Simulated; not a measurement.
# In11P11H28: results and run times by method

In11P11H28 has 50 atoms, and is taken here as neutral and with spin multiplicity 3, which need not be its ground state. A run at the PBE0-D4/def2-SVP level (624 basis functions) finished in 30 s, on one NVIDIA H100 GPU and 4 threads of an AMD EPYC 7R13 (Zen 3). Every run below took under a minute.

Neighbour distances: In–P 2.53 to 2.67 Å, In–H 1.73 to 1.75 Å, P–H 1.43 Å. Single points, run with an electronic-structure code. Settings: def2-SVP (624 functions); unrestricted; no search from other starts; density fitting; core potential. Hardware for each run: one NVIDIA H100 GPU and 4 threads of an AMD EPYC 7R13 (Zen 3).

| Method | Energy (hartree) | Wall time | Notes |
| --- | --- | --- | --- |
| PBE-D4 | −5860.61264 | 14 s | started from an earlier run |
| PBE0-D4 | −5860.97060 | 30 s |  |

No ratio is drawn from the two times, since the runs differ in settings.

The PBE0-D4 run was launched with `dft run in.yaml --threads 4 --pin off --events-out ev --progress --plain --max-ram 66560MiB --backend cuda --devices 0, --max-vram 37GiB`.

Each time is the wall time of a single run on a shared host, where other jobs can slow it. Other jobs may have used the GPU too. The times of the program are those of a development build of December 2026. Results belong to these settings; their convergence is not shown here.
